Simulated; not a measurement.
What LDA and CCSD(T) cost for C3H2F4O

C3H2F4O (SMILES FC(F)C1OC1(F)F) has 10 atoms, and is taken here as neutral and with spin multiplicity 1. A run at the CCSD(T)/def2-TZVPP level (276 basis functions) needed 9.4 min, on 4 threads of an Arm Neoverse V2. Every run below took under ten minutes.

Neighbour distances: C–F 1.33 to 1.35 Å, C–O 1.35 to 1.46 Å, C–C 1.45 to 1.50 Å, C–H 1.09 Å. Single points, computed with an electronic-structure code. Each one ran with 4 threads of an Arm Neoverse V2.

Method     Basis                       Energy (hartree)  Correlation energy (hartree)  HOMO–LUMO gap (eV)  Dipole (D)  Wall time  Notes
LDA        def2-TZVPP (276 functions)  −586.24532        –                             7.25                –           1.8 s
revPBE-D4  def2-TZVPP (276 functions)  −590.16607        –                             7.44                –           2.3 s
B97M-V     def2-TZVPP (276 functions)  −590.17044        –                             8.36                –           10 s
r²SCAN-D4  def2-TZVPP (276 functions)  −590.07486        –                             8.12                0.39        6.0 s      also forces
BHLYP-D4   def2-TZVPP (276 functions)  −590.08409        –                             13.24               –           3.7 s
HSE06-D4   def2-TZVPP (276 functions)  −589.72570        –                             9.54                –           3.7 s
PBE0-D4    def2-TZVPP (276 functions)  −589.75099        –                             10.34               –           3.6 s
B2PLYP     def2-TZVPP (276 functions)  −589.97527        –                             –                   –           7.0 s      8 frozen orbitals
MP2        def2-QZVPP (516 functions)  −589.46047        −1.83950                      –                   –           42 s       8 frozen orbitals
RPA@PBE    def2-TZVPP (276 functions)  −590.04704        −2.55138                      –                   –           7.5 s      8 frozen orbitals
CCSD(T)    def2-TZVPP (276 functions)  −589.36123        −1.76552                      –                   –           9.4 min    8 frozen orbitals

With matching settings and hardware, B2PLYP/def2-TZVPP took about 3.9 times as long as LDA/def2-TZVPP, RPA@PBE/def2-TZVPP about 4.1 times and CCSD(T)/def2-TZVPP about 310 times. No ratio to LDA/def2-TZVPP is drawn for r²SCAN-D4/def2-TZVPP or MP2/def2-QZVPP, since the runs differ in settings.

The CCSD(T)/def2-TZVPP run was launched with:
    dft run in.yaml --threads 4 --pin off --events-out ev --progress --plain --max-ram 11315MiB

Times are wall-clock times, each measured once on a shared host, where other jobs can slow it. The times of the program are those of a development build of December 2026. Unless noted, its times include a search for a lower state from other starts. Results belong to these settings; their convergence is not shown here.
